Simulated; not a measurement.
# C2H8N at 2 levels of theory: results, times and hardware

C2H8N (SMILES CC[NH3+]) has 11 atoms, and is taken here with a charge of +1 and with spin multiplicity 3, which need not be its ground state. A run at the PBE0/def2-TZVPD level (183 basis functions) finished in 29 s, on 1 thread of an Intel Xeon at 2.5 GHz (Skylake/Cascade Lake). Every run below took under a minute.

Neighbour distances: C–N 1.51 Å, C–C 1.51 Å, N–H 1.03 Å, C–H 1.10 Å. Single point, run with an electronic-structure code. Settings: def2-TZVPD (183 functions); unrestricted. PBE0 took 29 s on 1 thread of an Intel Xeon at 2.5 GHz (Skylake/Cascade Lake). Result: energy −135.08691 hartree.

Another geometry was used too. Neighbour distances: C–N 1.50 Å, C–C 1.51 Å, N–H 1.03 Å, C–H 1.09 Å. Single point, run with an electronic-structure code. Settings: def2-SVP (82 functions); unrestricted; no search from other starts. r²SCAN-D4 took 6.0 s on 1 thread of an Intel Xeon at 2.5 GHz (Skylake/Cascade Lake). Result: energy −134.99785 hartree.

The PBE0/def2-TZVPD run was launched with `dft run input.yaml --threads 1 --pin off --max-ram 2610MiB --events-out events.jsonl --progress --plain --runs-dir runs`.

Times are wall-clock times, each measured once on a shared host, where other jobs can slow it. The program was a development build of December 2026, and later builds may differ in speed. Unless noted, its times include a search for a lower state from other starts. Results belong to these settings; their convergence is not shown here.
